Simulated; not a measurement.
# The cost of calculations on SiHO

SiHO has 3 atoms, and is taken here with a charge of +1 and with spin multiplicity 1. A run at the CCSD(T)/def2-QZVPP level (157 basis functions) took 15 s, on one NVIDIA H100 GPU and 2 threads of an AMD EPYC 7R13 (Zen 3).

Neighbour distances: Si–O 1.52 Å, Si–H 1.53 Å. Single points, run with an electronic-structure code.

| Method | Basis | Energy (hartree) | Correlation energy (hartree) | Wall time | Hardware | Notes |
| --- | --- | --- | --- | --- | --- | --- |
| BLYP | def2-QZVPP (157 functions) | −364.98021 | – | 8.5 s | 1 × NVIDIA H100 + 2 threads, AMD EPYC 7R13 (Zen 3) | unrestricted |
| PBE | def2-QZVPP (157 functions) | −364.74947 | – | 8.5 s | 1 × NVIDIA H100 + 2 threads, AMD EPYC 7R13 (Zen 3) | unrestricted |
| B97M-V | def2-QZVPP (157 functions) | −364.86437 | – | 16 s | 1 × NVIDIA H100 + 2 threads, AMD EPYC 7R13 (Zen 3) | unrestricted |
| r²SCAN | def2-QZVPP (157 functions) | −364.90040 | – | 10 s | 1 × NVIDIA H100 + 2 threads, AMD EPYC 7R13 (Zen 3) | unrestricted |
| HF | def2-QZVPP (157 functions) | −364.06258 | – | 16 s | 1 thread, AMD EPYC 7R13 (Zen 3) | unrestricted |
| B3LYP | def2-QZVPP (157 functions) | −364.98552 | – | 9.0 s | 1 × NVIDIA H100 + 2 threads, AMD EPYC 7R13 (Zen 3) | unrestricted |
| PBE0 | def2-QZVPP (157 functions) | −364.75475 | – | 10 s | 1 × NVIDIA H100 + 2 threads, AMD EPYC 7R13 (Zen 3) | unrestricted |
| ωB97M-V | def2-QZVPP (157 functions) | −364.92305 | – | 6.0 s | 1 × NVIDIA H100 + 2 threads, AMD EPYC 7R13 (Zen 3) | unrestricted |
| B2PLYP | def2-QZVPP (157 functions) | −364.79736 | – | 9.0 s | 1 × NVIDIA H100 + 2 threads, AMD EPYC 7R13 (Zen 3) | 6 frozen orbitals; unrestricted |
| RPA@PBE | cc-pVDZ (37 functions) | −364.38751 | −0.45639 | 0.72 s | 1 thread, Intel Xeon 6975P-C (Granite Rapids) | 6 frozen orbitals; unrestricted |
| CCSD(T) | def2-QZVPP (157 functions) | −364.41816 | −0.39699 | 15 s | 1 × NVIDIA H100 + 2 threads, AMD EPYC 7R13 (Zen 3) | 6 frozen orbitals |
| CCSDT | 6-31++G** (48 functions) | −364.25699 | −0.30946 | 3.4 s | 1 thread, Intel Xeon 6975P-C (Granite Rapids) | 6 frozen orbitals; no search from other starts |
| CCSDT(Q) | cc-pVDZ (37 functions) | −364.27638 | −0.31825 | 1.7 s | 1 thread, Intel Xeon 6975P-C (Granite Rapids) | 6 frozen orbitals |

No ratio to PBE/def2-QZVPP is drawn for the higher levels, because of different hardware or settings or searches for a lower state. ⟨S²⟩ of the unrestricted determinant reaches 0.85, against 0.00 for a pure spin state.

The CCSD(T)/def2-QZVPP run was launched with `dft run in.yaml --threads 2 --pin off --events-out ev --progress --plain --max-ram 24576MiB --backend cuda --devices 0, --max-vram 18GiB`.

Times are wall-clock times, each measured once on a host shared with other jobs, which makes it rough. Other jobs may have used the GPU too. The times of the program are those of a development build of December 2026. Unless noted, its times include a search for a lower state from other starts. Results belong to these settings; their convergence is not shown here.
